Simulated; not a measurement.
The cost of calculations on MgGa32N32

The system is a supercell of composition MgGa32N32 with a charge of +2 per cell. A run at the HSE06 level (65 atoms, 1×1×1 shifted k mesh) needed 15 s, on one NVIDIA GB200 GPU and 8 threads of an Arm Neoverse V2. Every run below took under a minute.

Cell: 65 atoms, edges of 8.996 Å, angles of 90°, 11.20 Å³ per atom. Single point with forces, populations and analysis of states, run with an electronic-structure code. Settings: plane waves to 420 eV with PAW; a 1×1×1 shifted k mesh; no spin polarisation; symmetry off. HSE06 took 15 s on one NVIDIA GB200 GPU and 8 threads of an Arm Neoverse V2. Result: gap 4.22 eV, largest force 0.152 eV/Å.

Starting cell: 65 atoms, edges of 8.996 Å, angles of 90°, 11.20 Å³ per atom. Its atoms' positions may differ from those above. Relaxation of the atoms, run with an electronic-structure code. Further output: populations. Settings: plane waves to 420 eV with PAW; a 1×1×1 shifted k mesh; no spin polarisation; symmetry off. PBEsol took 4.8 s on one NVIDIA GB200 GPU and 8 threads of an Arm Neoverse V2. Result: gap 2.90 eV.

The HSE06 run was launched with:
    dft run in.yaml --threads 8 --pin off --max-ram 118750MiB --runs-dir r --events-out ev --progress --plain --backend cuda --devices 0, --max-vram 170GiB

Times are wall-clock times, each measured once on a shared host, where other jobs can slow it. Other jobs may have used the GPU too. The times of the program are those of a development build of December 2026. Gaps lie between the cell's highest filled and lowest empty level on the k mesh. The 1×1×1 mesh is coarse, and a denser one would cost more. Results belong to these settings; their convergence is not shown here.
